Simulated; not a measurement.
# How long does PBE0 take for C7H5?

C7H5 (SMILES C#C[C]1C=CC=C1) has 12 atoms, and is taken here as neutral and with spin multiplicity 2. A run at the PBE0-D4/def2-SVP level (123 basis functions) finished in 7.8 s, on 4 threads of an Intel Xeon at 2.5 GHz (Skylake/Cascade Lake).

Neighbour distances: C–C 1.21 to 1.47 Å, C–H 1.06 to 1.08 Å. Single points, run with an electronic-structure code. Settings: unrestricted. Hardware for each run: 4 threads of an Intel Xeon at 2.5 GHz (Skylake/Cascade Lake).

| Method | Basis | Energy (hartree) | Wall time | Notes |
| --- | --- | --- | --- | --- |
| LDA | def2-TZVPP | −267.22116 | 13 s |  |
| PBE-D4 | def2-TZVPP | −269.37692 | 22 s |  |
| r²SCAN-D4 | def2-TZVPP | −269.56185 | 30 s |  |
| B3LYP-D4 | def2-TZVPP | −269.74285 | 26 s |  |
| PBE0-D4 | def2-SVP (123 functions) | −269.10823 | 7.8 s |  |
| ωB97M-V | def2-TZVPP | −269.60925 | 1.7 min |  |
| B2PLYP | def2-TZVPP | −269.47748 | 48 s | 7 frozen orbitals |

No ratio to PBE-D4/def2-TZVPP is drawn for the higher levels, because of different settings or searches for a lower state.

The PBE0-D4/def2-SVP run was launched with `dft run input.yaml --threads 4 --pin off --max-ram 10240MiB --backend cpu --events-out ev --progress --plain --runs-dir out`.

Each time is the wall time of a single run on a shared host, where other jobs can slow it. The program was a development build of December 2026, and later builds may differ in speed. Unless noted, its times include a search for a lower state from other starts. Results belong to these settings; their convergence is not shown here.
